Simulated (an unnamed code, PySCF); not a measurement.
# What PBE and CCSD(T) cost for C8H20O2Si

C8H20O2Si has 31 atoms, and is taken here as neutral and with spin multiplicity 1. A run at the CCSD(T)/def2-SVP level (258 basis functions) finished in 22 s in the unnamed code, on one NVIDIA H100 GPU and 2 threads of an AMD EPYC 7R13 (Zen 3), building on an earlier run.

Neighbour distances include: Si–O 1.68 to 1.69 Å, Si–C 1.88 to 1.89 Å, C–O 1.42 Å, C–C 1.52 to 1.54 Å. Single points, run with the unnamed code. Settings: no search from other starts. Each run used one NVIDIA H100 GPU and 2 threads of an AMD EPYC 7R13 (Zen 3).

| Method | Basis | Energy (hartree) | Correlation energy (hartree) | HOMO–LUMO gap (eV) | Dipole (D) | Wall time | Notes |
| --- | --- | --- | --- | --- | --- | --- | --- |
| LDA | def2-TZVP (467 functions) | −751.87859 | – | 5.88 | – | 2.4 s | density fitting; started from an earlier run |
| PBE-D4 | def2-TZVP (467 functions) | −756.38658 | – | 5.98 | – | 2.4 s | density fitting; started from an earlier run |
| r²SCAN+rVV10 | def2-mTZVPP (327 functions) | −756.65152 | – | – | 1.38 | 8.0 s | also forces |
| HF | 6-31G (143 functions) | −753.07780 | – | 15.80 | – | 2.0 s |  |
| B3LYP-D4 | 6-31G (143 functions) | −756.80465 | – | 8.50 | – | 3.1 s |  |
| PBE0-D4 | def2-TZVP (467 functions) | −756.47213 | – | 8.15 | – | 3.3 s | density fitting; started from an earlier run |
| PBE-QIDH | def2-TZVP (467 functions) | −756.28625 | – | – | – | 3.0 s | 15 frozen orbitals; density fitting; started from an earlier run |
| MP2 | def2-TZVP (467 functions) | −755.48539 | −1.94542 | – | – | 4.7 s | 15 frozen orbitals; started from an earlier run |
| RPA@PBE | def2-TZVP (467 functions) | −756.63217 | −3.20994 | – | – | 7.0 s | 15 frozen orbitals; started from an earlier run |
| CCSD(T) | def2-SVP (258 functions) | −754.70866 | −1.79613 | – | – | 22 s | 15 frozen orbitals; started from an earlier run |

No ratio to PBE-D4/def2-TZVP is drawn for the higher levels, because of different settings or a start from an earlier run.

Another geometry was used too. Neighbour distances include: Si–O 1.66 to 1.67 Å, Si–C 1.87 to 1.88 Å, C–O 1.40 to 1.41 Å, C–C 1.51 to 1.53 Å. NMR calculations, run with PySCF 2.14.0 (with in-house routines). Settings: pcSseg-1 (294 functions); density fitting. Each run used 2 threads of an AMD EPYC 7R43 (Zen 3).

| Method | Mean C shielding (ppm) | Mean H shielding (ppm) | HOMO–LUMO gap (eV) | Notes |
| --- | --- | --- | --- | --- |
| KT2 | 158.1 | 29.58 | 6.15 |  |
| PBE0 | 160.6 | 29.75 | 8.42 | also field gradients and fields on a grid |

The CCSD(T)/def2-SVP run was launched with `dft run in.yaml --threads 2 --pin off --events-out ev --progress --plain --max-ram 31744MiB --backend cuda --devices 0, --max-vram 18GiB`.

Each time is the wall time of a single run on a shared host, where other jobs can slow it. Other jobs may have used the GPU too. The times of the unnamed code are those of a development build of December 2026. Results belong to these settings; their convergence is not shown here.
